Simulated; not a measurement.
The cost of calculations on GeSiH6O4

GeSiH6O4 (SMILES O[SiH](O)[GeH]([OH])[OH]) has 12 atoms, and is taken here as neutral and with spin multiplicity 1. A run at the r²SCAN-D4/def2-SVP level (136 basis functions) finished in 4.2 s, on 2 threads of an Arm Neoverse V1.

Neighbour distances include: Ge–Si 2.33 Å, Ge–O 1.76 to 1.77 Å, Si–O 1.62 Å, Ge–H 1.54 Å. Single points, run with an electronic-structure code. Each run used 2 threads of an Arm Neoverse V1.

Method     Basis                     Energy (hartree)  HOMO–LUMO gap (eV)  Wall time  Notes
r²SCAN-D4  def2-SVP (136 functions)  −2670.36050       5.58                4.2 s      no search from other starts
HF         STO-3G (53 functions)     −2636.26884       –                   0.39 s

No cost ratio is given, since the runs differ in settings.

The r²SCAN-D4/def2-SVP run was launched with:
    dft run input.yaml --threads 2 --pin off --max-ram 6090MiB --events-out events.jsonl --progress --plain --runs-dir runs

Each time is the wall time of a single run on a shared host, where other jobs can slow it. The times of the program are those of a development build of December 2026. Unless noted, its times include a search for a lower state from other starts. Results belong to these settings; their convergence is not shown here.
